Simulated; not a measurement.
# The cost of calculations on CAlF3O

CAlF3O has 6 atoms, and is taken here as neutral and with spin multiplicity 1. A run at the CCSD(T)/def2-TZVPP level (197 basis functions) took 38 s, on 4 threads of an Intel Xeon at 2.6 GHz, building on an earlier run. Every run below took under a minute.

Neighbour distances: Al–F 1.66 Å, Al–C 2.17 Å, C–O 1.12 Å. Single points, computed with an electronic-structure code. Settings: no search from other starts. Each run used 4 threads of an Intel Xeon at 2.6 GHz.

| Method | Basis | Energy (hartree) | Correlation energy (hartree) | HOMO–LUMO gap (eV) | Dipole (D) | Wall time | Notes |
| --- | --- | --- | --- | --- | --- | --- | --- |
| PBE-D4 | def2-TZVP (192 functions) | −655.17556 | – | 4.87 | – | 0.90 s | started from an earlier run |
| revPBE-D4 | def2-TZVP (192 functions) | −655.53120 | – | 4.88 | – | 1.0 s | started from an earlier run |
| r²SCAN-D4 | def2-TZVP (192 functions) | −655.51475 | – | 5.55 | 3.28 | 2.1 s | started from an earlier run; also forces |
| HF | 6-31G (58 functions) | −653.03530 | – | 17.43 | – | 0.25 s |  |
| PBE0-D4 | def2-TZVP (192 functions) | −655.19036 | – | 8.08 | – | 1.4 s | started from an earlier run |
| r²SCAN0-D4 | def2-TZVP (192 functions) | −655.44910 | – | 8.58 | – | 2.1 s | started from an earlier run |
| ωB97M-V | def2-TZVP (192 functions) | −655.61646 | – | 13.05 | – | 3.5 s | started from an earlier run |
| PBE-QIDH | def2-TZVP (192 functions) | −655.05717 | – | – | – | 2.5 s | 10 frozen orbitals; started from an earlier run |
| MP2 | def2-TZVP (192 functions) | −654.60396 | −1.18575 | – | – | 1.7 s | 10 frozen orbitals; started from an earlier run |
| RPA@PBE | def2-TZVP (192 functions) | −655.11039 | −1.76765 | – | – | 2.5 s | 10 frozen orbitals; started from an earlier run |
| CCSD(T) | def2-TZVPP (197 functions) | −654.64443 | −1.22602 | – | – | 38 s | 10 frozen orbitals; started from an earlier run |

No ratio to PBE-D4/def2-TZVP is drawn for the higher levels, because of different settings or a start from an earlier run.

The CCSD(T)/def2-TZVPP run was launched with `dft run in.yaml --threads 4 --pin off --events-out ev --progress --plain --max-ram 3916MiB`.

Each time is the wall time of a single run on a shared host, where other jobs can slow it. The program was a development build of December 2026, and later builds may differ in speed. Results belong to these settings; their convergence is not shown here.
